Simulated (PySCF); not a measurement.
C6H12O2 at 2 levels of theory: results, times and hardware

C6H12O2 (SMILES CCC(CC)OC=O) has 20 atoms, and is taken here as neutral and with spin multiplicity 1. An NMR calculation at the PBE0/pcSseg-1 level (196 basis functions) needed 37 s in PySCF, on 1 thread of an Arm Neoverse V1. Every run below took under a minute.

Neighbour distances: C–O 1.20 to 1.44 Å, C–C 1.52 to 1.53 Å, C–H 1.09 to 1.11 Å. NMR calculations, run with PySCF 2.14.0 (with in-house routines). Settings: density fitting. Each one ran with 1 thread of an Arm Neoverse V1.

Method    Basis                     Mean C shielding (ppm)  Mean H shielding (ppm)  HOMO–LUMO gap (eV)  Wall time  Notes
PBE0      pcSseg-1 (196 functions)  130.6                   29.52                   8.52                37 s       continuum solvent, benzene
mPW1PW91  STO-3G (52 functions)     191.2                   31.27                   8.44                7.2 s      also field gradients

No cost ratio is given, since the runs differ in settings.

Each time is the wall time of a single run on a shared host, where other jobs can slow it. The results hold for the settings shown, and need not be converged.
